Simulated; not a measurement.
# Timings for C2H4FGeNO: BLYP, CCSD(T) and more

C2H4FGeNO (SMILES [CH3][GeH]([F])[N]=C=O) has 10 atoms, and is taken here as neutral and with spin multiplicity 1. A run at the CCSD(T)/def2-TZVPP level (259 basis functions) finished in 6.2 min, on 4 threads of an Arm Neoverse V2. Every run below took under ten minutes.

Neighbour distances include: Ge–F 1.74 Å, Ge–N 1.82 Å, Ge–C 1.92 Å, C–O 1.16 Å. Single points, computed with an electronic-structure code. Each run used 4 threads of an Arm Neoverse V2.

| Method | Basis | Energy (hartree) | Correlation energy (hartree) | HOMO–LUMO gap (eV) | Dipole (D) | Wall time | Notes |
| --- | --- | --- | --- | --- | --- | --- | --- |
| BLYP-D4 | def2-TZVPP (259 functions) | −2385.66890 | – | 6.33 | – | 2.1 s |  |
| revPBE-D4 | def2-TZVPP (259 functions) | −2385.42317 | – | 6.44 | – | 2.0 s |  |
| B97M-V | def2-TZVPP (259 functions) | −2385.20656 | – | 7.10 | – | 10 s |  |
| r²SCAN-D4 | def2-TZVPP (259 functions) | −2385.50061 | – | 7.04 | 3.59 | 5.0 s | also forces |
| HSE06-D4 | def2-TZVPP (259 functions) | −2385.05359 | – | 8.01 | – | 3.9 s |  |
| PBE0-D4 | def2-TZVPP (259 functions) | −2385.06767 | – | 8.79 | – | 3.5 s |  |
| r²SCAN0-D4 | def2-TZVPP (259 functions) | −2385.43485 | – | 9.23 | – | 6.0 s |  |
| PBE-QIDH | def2-TZVPP (259 functions) | −2384.69333 | – | – | – | 7.0 s | 14 frozen orbitals |
| MP2 | def2-QZVPP (494 functions) | −2384.04472 | −1.58140 | – | – | 29 s | 14 frozen orbitals |
| RPA@PBE | def2-TZVPP (259 functions) | −2384.22379 | −1.90593 | – | – | 6.5 s | 14 frozen orbitals |
| CCSD(T) | def2-TZVPP (259 functions) | −2383.70919 | −1.30182 | – | – | 6.2 min | 14 frozen orbitals |

On like hardware and at like settings, PBE-QIDH/def2-TZVPP took about 3.3 times as long as BLYP-D4/def2-TZVPP, RPA@PBE/def2-TZVPP about 3.1 times and CCSD(T)/def2-TZVPP about 180 times. No ratio to BLYP-D4/def2-TZVPP is drawn for r²SCAN-D4/def2-TZVPP or MP2/def2-QZVPP, since the runs differ in settings.

The CCSD(T)/def2-TZVPP run was launched with `dft run in.yaml --threads 4 --pin off --events-out ev --progress --plain --max-ram 10444MiB`.

Times are wall-clock times, each measured once on a host shared with other jobs, which makes it rough. The times of the program are those of a development build of December 2026. Unless noted, its times include a search for a lower state from other starts. The results hold for the settings shown, and need not be converged.
